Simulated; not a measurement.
# CH8AlBOSi at 11 levels of theory: results, times and hardware

CH8AlBOSi has 13 atoms, and is taken here as neutral and with spin multiplicity 1. A run at the CCSD(T)/def2-TZVPP level (289 basis functions) took 3.7 min, on 4 threads of an Arm Neoverse V1. Every run below took under five minutes.

Neighbour distances include: Al–Si 2.46 Å, Al–O 2.05 Å, Si–C 1.93 Å, B–O 1.40 Å. Single points, run with an electronic-structure code. Each one ran with 4 threads of an Arm Neoverse V1.

| Method | Basis | Energy (hartree) | Correlation energy (hartree) | HOMO–LUMO gap (eV) | Dipole (D) | Wall time | Notes |
| --- | --- | --- | --- | --- | --- | --- | --- |
| LDA | def2-TZVPP (289 functions) | −671.58679 | – | 3.47 | – | 1.8 s |  |
| BLYP-D4 | def2-TZVPP (289 functions) | −675.00088 | – | 3.65 | – | 3.0 s |  |
| B97M-V | def2-TZVPP (289 functions) | −674.90742 | – | 4.21 | – | 14 s |  |
| r²SCAN-D4 | def2-TZVPP (289 functions) | −674.90926 | – | 4.23 | 3.54 | 7.5 s | also forces |
| BHLYP-D4 | def2-TZVPP (289 functions) | −674.98438 | – | 7.63 | – | 4.5 s |  |
| HSE06-D4 | def2-TZVPP (289 functions) | −674.62225 | – | 4.91 | – | 4.8 s |  |
| PBE0-D4 | def2-TZVPP (289 functions) | −674.64405 | – | 5.68 | – | 4.4 s |  |
| B2PLYP | def2-TZVPP (289 functions) | −674.68464 | – | – | – | 8.0 s | 13 frozen orbitals |
| MP2 | def2-QZVPP (551 functions) | −673.85746 | −0.77692 | – | – | 39 s | 13 frozen orbitals |
| RPA@PBE | def2-TZVPP (289 functions) | −674.27005 | −1.27572 | – | – | 8.0 s | 13 frozen orbitals |
| CCSD(T) | def2-TZVPP (289 functions) | −673.86995 | −0.81215 | – | – | 3.7 min | 13 frozen orbitals |

With matching settings and hardware, B2PLYP/def2-TZVPP took about 4.5 times as long as LDA/def2-TZVPP, RPA@PBE/def2-TZVPP about 4.5 times and CCSD(T)/def2-TZVPP about 120 times. No ratio to LDA/def2-TZVPP is drawn for r²SCAN-D4/def2-TZVPP or MP2/def2-QZVPP, since the runs differ in settings.

The CCSD(T)/def2-TZVPP run was launched with `dft run in.yaml --threads 4 --pin off --events-out ev --progress --plain --max-ram 10444MiB`.

Each time is the wall time of a single run on a shared host, where other jobs can slow it. The program was a development build of December 2026, and later builds may differ in speed. Unless noted, its times include a search for a lower state from other starts. Results belong to these settings; their convergence is not shown here.
